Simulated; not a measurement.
How long does CCSD(T) take for C3H6BNO?

C3H6BNO has 12 atoms, and is taken here as neutral and with spin multiplicity 1. A run at the CCSD(T)/def2-TZVPP level (270 basis functions) needed 64 s, on 4 threads of an Intel Xeon 6975P-C (Granite Rapids).

Neighbour distances include: C–N 1.32 Å, B–O 1.28 Å, C–C 1.33 to 1.45 Å, B–C 1.59 Å. Single points, run with an electronic-structure code. Each run used 4 threads of an Intel Xeon 6975P-C (Granite Rapids).

Method     Basis                       Energy (hartree)  Correlation energy (hartree)  HOMO–LUMO gap (eV)  Dipole (D)  Wall time  Notes
PBE-D4     def2-TZVPP (270 functions)  −272.51485        –                             2.67                4.73        1.8 s      also forces
r²SCAN-D4  def2-TZVPP (270 functions)  −272.69137        –                             2.98                4.91        2.5 s      also forces
B3LYP-D4   def2-TZVPP (270 functions)  −272.86823        –                             4.24                5.16        3.1 s      also forces
PBE0-D4    def2-TZVPP (270 functions)  −272.52211        –                             4.63                –           1.6 s
ωB97X-V    def2-TZVPP (270 functions)  −272.75014        –                             8.92                –           4.2 s
B2PLYP     def2-TZVPP (270 functions)  −272.61984        –                             –                   –           4.1 s      6 frozen orbitals
MP2        def2-QZVPP (522 functions)  −272.27610        −1.09776                      –                   –           19 s       6 frozen orbitals
CCSD(T)    def2-TZVPP (270 functions)  −272.27421        −1.10830                      –                   –           64 s       6 frozen orbitals

With matching settings and hardware, r²SCAN-D4/def2-TZVPP took about 1.4 times as long as PBE-D4/def2-TZVPP, and B3LYP-D4/def2-TZVPP about 1.7 times. No ratio to PBE-D4/def2-TZVPP is drawn for the other higher levels, since the runs differ in settings.

The CCSD(T)/def2-TZVPP run was launched with:
    dft run in.yaml --threads 4 --pin off --events-out ev --progress --plain --max-ram 10444MiB

Each time is the wall time of a single run on a host shared with other jobs, which makes it rough. The program was a development build of December 2026, and later builds may differ in speed. Unless noted, its times include a search for a lower state from other starts. The results hold for the settings shown, and need not be converged.
